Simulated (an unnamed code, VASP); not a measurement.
The cost of calculations on Mg16HO15

The system is a supercell of composition Mg16HO15. A run at the HSE06 level (32 atoms, 1×1×1 shifted k mesh) took 37 s in the unnamed code, on 8 threads of an AMD EPYC 7R43 (Zen 3), building on an earlier run.

Cell: 32 atoms, edges of 7.369 Å, angles of 109.5°, 9.63 Å³ per atom. Single points with forces, computed with the unnamed code. Settings: a 1×1×1 shifted k mesh; spin-polarised; total moment held. Hardware for each run: 8 threads of an AMD EPYC 7R43 (Zen 3).

Method  Basis                         Gap (eV)  Largest force (eV/Å)  Net moment (μB)  Wall time  Notes
LDA     PAW (an earlier set), 420 eV  0.65      0.192                 1.00             3.5 s
PBE     PAW (an earlier set), 550 eV  1.12      0.008                 1.00             4.6 s
r²SCAN  PAW (an earlier set), 500 eV  1.73      0.119                 1.00             8.0 s
HSE06   PAW (an earlier set), 420 eV  2.12      0.118                 1.00             37 s       started from an earlier run; also populations, field gradients and analysis of states

No ratio to PBE is drawn for r²SCAN or HSE06, since the runs differ in settings. The gap is 1.47 eV wider with HSE06 than with LDA.

The cell is the same as above. Single points with forces, stress and populations, computed with VASP 6.6.1. Settings: plane waves to 520 eV with PAW (H, Mg, O); spin-polarised; total moment held.

Method  k mesh         Pressure (GPa)  Largest force (eV/Å)  Net moment (μB)  Notes
PBE     1×1×1          2.5             0.510                 1.00
r²SCAN  1×1×1 shifted  −3.5            0.123                 1.00
HSE06   1×1×1 shifted  −3.2            0.117                 1.00             PRECFOCK = Fast; also field gradients

The HSE06 (unnamed code) run was launched with:
    dft run input.yaml --threads 8 --pin off --max-ram 18841MiB --backend cpu --events-out ev --progress --plain --runs-dir out

Each time is the wall time of a single run on a host shared with other jobs, which makes it rough. The times of the unnamed code are those of a development build of December 2026. With spin, its times can include a search for a lower state. Gaps lie between the cell's highest filled and lowest empty level on the k mesh. The 1×1×1 mesh is coarse, and a denser one would cost more. The results hold for the settings shown, and need not be converged.
